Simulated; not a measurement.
# CH3OSbSi: results and run times by method

CH3OSbSi has 7 atoms, and is taken here as neutral and with spin multiplicity 1. A run at the CCSD(T)/def2-SVP level (87 basis functions) needed 6.0 s, on 1 thread of an Arm Neoverse V1. Every run below took under a minute.

Neighbour distances include: Si–Sb 2.76 Å, Sb–O 2.04 Å, C–Sb 1.99 Å, Si–O 1.69 Å. Single points, computed with an electronic-structure code. Settings: core potential. Each one ran with 1 thread of an Arm Neoverse V1.

| Method | Basis | Energy (hartree) | Correlation energy (hartree) | HOMO–LUMO gap (eV) | Dipole (D) | Wall time | Notes |
| --- | --- | --- | --- | --- | --- | --- | --- |
| PBE0 | def2-TZVPD (203 functions) | −644.69612 | – | 4.17 | 2.48 | 14 s | also forces |
| MP2 | def2-TZVPP (196 functions) | −643.58962 | −0.86805 | – | – | 9.9 s | 11 frozen orbitals |
| CCSD(T) | def2-SVP (87 functions) | −643.03813 | −0.58307 | – | – | 6.0 s | 11 frozen orbitals |

No ratio to PBE0/def2-TZVPD is drawn for MP2/def2-TZVPP or CCSD(T)/def2-SVP, since the runs differ in settings.

Another geometry was used too. Neighbour distances include: Si–Sb 2.82 Å, Sb–O 2.06 Å, C–Sb 1.99 Å, Si–O 1.64 Å. Single point, run with an electronic-structure code. Settings: def2-SVP (87 functions); no search from other starts; core potential. r²SCAN-D4 took 3.3 s on 1 thread of an Arm Neoverse V1. Result: energy −644.68527 hartree.

The CCSD(T)/def2-SVP run was launched with `dft run input.yaml --threads 1 --pin off --max-ram 2610MiB --events-out events.jsonl --progress --plain --runs-dir runs`.

Each time is the wall time of a single run on a host shared with other jobs, which makes it rough. The program was a development build of December 2026, and later builds may differ in speed. Unless noted, its times include a search for a lower state from other starts. Results belong to these settings; their convergence is not shown here.
